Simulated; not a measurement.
# C5H6N2 at 3 levels of theory: results, times and hardware

C5H6N2 (SMILES N=Cc1ccc[nH]1) has 13 atoms, and is taken here as neutral and with spin multiplicity 1. A run at the CCSD(T)/def2-SVP level (128 basis functions) took 18 s, on 2 threads of an Intel Xeon. Every run below took under a minute.

Neighbour distances: C–N 1.27 to 1.37 Å, C–C 1.39 to 1.45 Å, N–H 1.01 to 1.02 Å, C–H 1.09 to 1.11 Å. Single points, computed with an electronic-structure code. Each run used 2 threads of an Intel Xeon.

| Method | Basis | Energy (hartree) | Correlation energy (hartree) | Wall time | Notes |
| --- | --- | --- | --- | --- | --- |
| MP2 | def2-TZVPP (301 functions) | −303.01158 | −1.19950 | 13 s | 7 frozen orbitals |
| CCSD(T) | def2-SVP (128 functions) | −302.53971 | −1.06472 | 18 s | 7 frozen orbitals |

No cost ratio is given, since the runs differ in settings.

Another geometry was used too. Neighbour distances: C–N 1.27 to 1.37 Å, C–C 1.37 to 1.44 Å, N–H 1.01 to 1.02 Å, C–H 1.07 to 1.09 Å. Single point, computed with an electronic-structure code. Settings: def2-SVP (128 functions); no search from other starts. r²SCAN-D4 took 3.6 s on 2 threads of an Intel Xeon. Result: energy −303.22519 hartree.

The CCSD(T)/def2-SVP run was launched with `dft run input.yaml --threads 2 --pin off --max-ram 4350MiB --events-out events.jsonl --progress --plain --runs-dir runs`.

Times are wall-clock times, each measured once on a host shared with other jobs, which makes it rough. The program was a development build of December 2026, and later builds may differ in speed. Unless noted, its times include a search for a lower state from other starts. The results hold for the settings shown, and need not be converged.
